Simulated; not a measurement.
# What PBE and G₀W₀@PBE cost for NaScO2

The system is a crystal of composition NaScO2. A run at the G₀W₀@PBE level (4 atoms, 6×6×6 k mesh) took 20 min, on 2 threads of an Arm Neoverse N1.

Cell: 4 atoms, space group R-3m, edges of 5.695 Å, angles of 32.2°, 11.64 Å³ per atom. Single points, computed with an electronic-structure code. Settings: no spin polarisation.
- PBE (plane waves to 420 eV with PAW; 10×10×10 mesh; also forces, stress and bands on a path): 3.0 s on 2 threads of an Intel Xeon Platinum 8488C (Sapphire Rapids); gap 4.06 eV, pressure 3.4 GPa, largest force 0.079 eV/Å
- r²SCAN (plane waves to 500 eV with PAW; 10×10×10 mesh; also forces, stress and bands on a path): 5.9 s on 2 threads of an Intel Xeon Platinum 8488C (Sapphire Rapids); gap 4.59 eV, pressure 0.0 GPa, largest force 0.001 eV/Å
- HSE06 (plane waves to 420 eV with PAW; 6×6×6 mesh; also forces, stress and bands on a path): 2.1 min on 2 threads of an Intel Xeon Platinum 8488C (Sapphire Rapids); gap 5.83 eV, pressure −0.2 GPa, largest force 0.144 eV/Å
- G₀W₀@PBE (plane waves to 420 eV with PAW; 6×6×6 mesh; 175 empty bands; screening to 140 eV; contour deformation): 20 min on 2 threads of an Arm Neoverse N1; gap 6.39 eV

No ratio to PBE is drawn for r²SCAN, HSE06 or G₀W₀@PBE, since the runs differ in hardware or settings. The 6.39 eV of G₀W₀@PBE is a quasiparticle gap; its starting point has 4.06 eV.

The G₀W₀@PBE run was launched with `dft run input.yaml --threads 2 --pin off --max-ram 3686MiB --backend cpu --events-out ev --progress --plain --runs-dir out`.

Times are wall-clock times, each measured once on a shared host, where other jobs can slow it. The times of the program are those of a development build of December 2026. Gaps are read on the k mesh, which can miss the band edges. Results belong to these settings; their convergence is not shown here.
